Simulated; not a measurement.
# AlGe2 at 11 levels of theory: results, times and hardware

AlGe2 has 3 atoms, and is taken here as neutral and with spin multiplicity 2. A run at the CCSDT(Q)/cc-pVTZ level (120 basis functions) took 45 s, on one NVIDIA H100 GPU and 2 threads of an AMD EPYC 7R13 (Zen 3).

Neighbour distances: Ge–Ge 2.37 Å, Al–Ge 2.52 Å. Single points, computed with an electronic-structure code. Settings: cc-pVTZ (120 functions).

| Method | Energy (hartree) | Correlation energy (hartree) | Dipole (D) | Wall time | Hardware | Notes |
| --- | --- | --- | --- | --- | --- | --- |
| PBE | −4395.72744 | – | – | 6.0 s | 1 × NVIDIA H100 + 2 threads, AMD EPYC 7R13 (Zen 3) | unrestricted |
| revPBE | −4396.11715 | – | – | 6.0 s | 1 × NVIDIA H100 + 2 threads, AMD EPYC 7R13 (Zen 3) | unrestricted |
| r²SCAN | −4396.43378 | – | 0.98 | 11 s | 1 × NVIDIA H100 + 2 threads, AMD EPYC 7R13 (Zen 3) | unrestricted; also forces |
| HF | −4392.69934 | – | – | 59 s | 1 thread, AMD EPYC 7R13 (Zen 3) | unrestricted |
| B3LYP | −4396.59114 | – | – | 2.4 s | 1 × NVIDIA H100 + 2 threads, AMD EPYC 7R13 (Zen 3) | unrestricted |
| PBE0 | −4395.84408 | – | 0.95 | 3.4 s | 1 × NVIDIA H100 + 2 threads, AMD EPYC 7R13 (Zen 3) | unrestricted; also forces |
| ωB97M-V | −4396.23511 | – | 1.12 | 3.8 s | 1 × NVIDIA H100 + 2 threads, AMD EPYC 7R13 (Zen 3) | unrestricted; also forces |
| B2PLYP | −4395.54194 | – | – | 4.5 s | 1 × NVIDIA H100 + 2 threads, AMD EPYC 7R13 (Zen 3) | 33 frozen orbitals; unrestricted |
| RPA@PBE | −4393.09189 | −0.45530 | – | 6.0 s | 1 × NVIDIA H100 + 2 threads, AMD EPYC 7R13 (Zen 3) | 33 frozen orbitals; unrestricted |
| CCSD(T) | −4392.97814 | −0.29653 | – | 68 s | 1 × NVIDIA H100 + 2 threads, AMD EPYC 7R13 (Zen 3) | 33 frozen orbitals; restricted open-shell; also forces |
| CCSDT(Q) | −4392.98196 | −0.30036 | – | 45 s | 1 × NVIDIA H100 + 2 threads, AMD EPYC 7R13 (Zen 3) | 33 frozen orbitals; restricted open-shell |

No ratio to PBE is drawn for the higher levels, because of different settings or searches for a lower state. ⟨S²⟩ of the unrestricted determinant reaches 2.14, against 0.75 for a pure spin state. CCSDT(Q) lies 3.82 millihartree below CCSD(T). The T1 diagnostic reaches 0.066, so coupled cluster is less dependable here than usual.

The CCSDT(Q) run was launched with `dft run in.yaml --threads 2 --pin off --events-out ev --progress --plain --max-ram 16896MiB --backend cuda --devices 0, --max-vram 18GiB`.

Each time is the wall time of a single run on a host shared with other jobs, which makes it rough. Other jobs may have used the GPU too. The times of the program are those of a development build of December 2026. Unless noted, its times include a search for a lower state from other starts. Results belong to these settings; their convergence is not shown here.
